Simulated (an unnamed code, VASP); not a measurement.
# What PBE and HSE06 cost for Na

The system is Na in a periodic box. A run at the HSE06-D3(BJ) level (1 atom, 1×1×1 k mesh) needed 2.9 s in the unnamed code, on one NVIDIA H100 GPU and 2 threads of an AMD EPYC 7R13 (Zen 3).

Cell: 1 atom, edges of 10.500, 11.000 and 11.500 Å, angles of 90°. Single points, computed with the unnamed code. Settings: a 1×1×1 k mesh; spin-polarised. Each one ran with one NVIDIA H100 GPU and 2 threads of an AMD EPYC 7R13 (Zen 3).

| Method | Basis | Gap (eV) | Net moment (μB) | Wall time | Notes |
| --- | --- | --- | --- | --- | --- |
| LDA | PAW, 420 eV | 0.90 | 1.00 | 2.0 s | also forces |
| PBE | PAW, 420 eV | 1.63 | 1.00 | 1.8 s | also forces |
| r²SCAN | PAW, 500 eV | 1.27 | 1.00 | 4.4 s | also forces |
| HSE06-D3(BJ) | PAW, 420 eV | – | 1.00 | 2.9 s |  |

No ratio to PBE is drawn for r²SCAN or HSE06-D3(BJ), since the runs differ in settings.

The cell is the same as above. Single points with populations, computed with VASP 6.6.1. Settings: a 1×1×1 k mesh; spin-polarised. Each one ran with 1 MPI rank on an Intel Xeon Platinum 8481C (Sapphire Rapids).

| Method | Basis | Gap (eV) | Net moment (μB) | Notes |
| --- | --- | --- | --- | --- |
| PBE-D4 | PAW (Na_pv), 400 eV | 1.63 | 1.00 |  |
| r²SCAN | PAW (Na_pv), 440 eV | 1.38 | 1.00 | also fields on a grid |
| HSE06-D3(BJ) | PAW (Na_pv), 400 eV | 2.04 | 1.00 | also fields on a grid |

The gap is 0.41 eV wider with HSE06-D3(BJ) than with PBE-D4.

Each step of the HSE06-D3(BJ) (VASP) run was launched with `mpirun -np 1 vasp_gam > vasp.out`.

Each time is the wall time of a single run on a host shared with other jobs, which makes it rough. Other jobs may have used the GPU too. The unnamed code was a development build of December 2026, and later builds may differ in speed. Gaps lie between the cell's highest filled and lowest empty level on the k mesh. Results belong to these settings; their convergence is not shown here.
